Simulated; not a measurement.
# How long does HSE06 take for AgCuI2?

The system is a periodic cell of composition AgCuI2. A run at the HSE06 level (64 atoms, 1×1×1 k mesh) finished in 61 s, on one NVIDIA GB200 GPU and 8 threads of an Arm Neoverse V2. Every run below took under five minutes.

Cell: 64 atoms, space group P1, edges of 12.377 Å, angles of 90°, 29.63 Å³ per atom. Single point with forces, populations and analysis of states, run with an electronic-structure code. Settings: plane waves to 420 eV with PAW; a 1×1×1 k mesh; no spin polarisation. HSE06 took 61 s on one NVIDIA GB200 GPU and 8 threads of an Arm Neoverse V2. Result: gap 2.48 eV, largest force 0.081 eV/Å.

Starting cell: 64 atoms, space group P1, edges of 12.392 Å, angles of 90°, 29.73 Å³ per atom. Relaxation of the atoms and part of the cell, computed with an electronic-structure code. Further output: populations. Settings: plane waves to 420 eV with PAW; a 1×1×1 shifted k mesh; no spin polarisation; symmetry off. PBEsol took 10 s on one NVIDIA GB200 GPU and 8 threads of an Arm Neoverse V2. Result: relaxed volume 29.63 Å³/atom, gap 1.82 eV.

The HSE06 run was launched with `dft run in.yaml --threads 8 --pin off --max-ram 118750MiB --runs-dir r --events-out ev --progress --plain --backend cuda --devices 0, --max-vram 170GiB`.

Times are wall-clock times, each measured once on a shared host, where other jobs can slow it. Other jobs may have used the GPU too. The times of the program are those of a development build of December 2026. Gaps are read on the k mesh, which can miss the band edges. The results hold for the settings shown, and need not be converged.
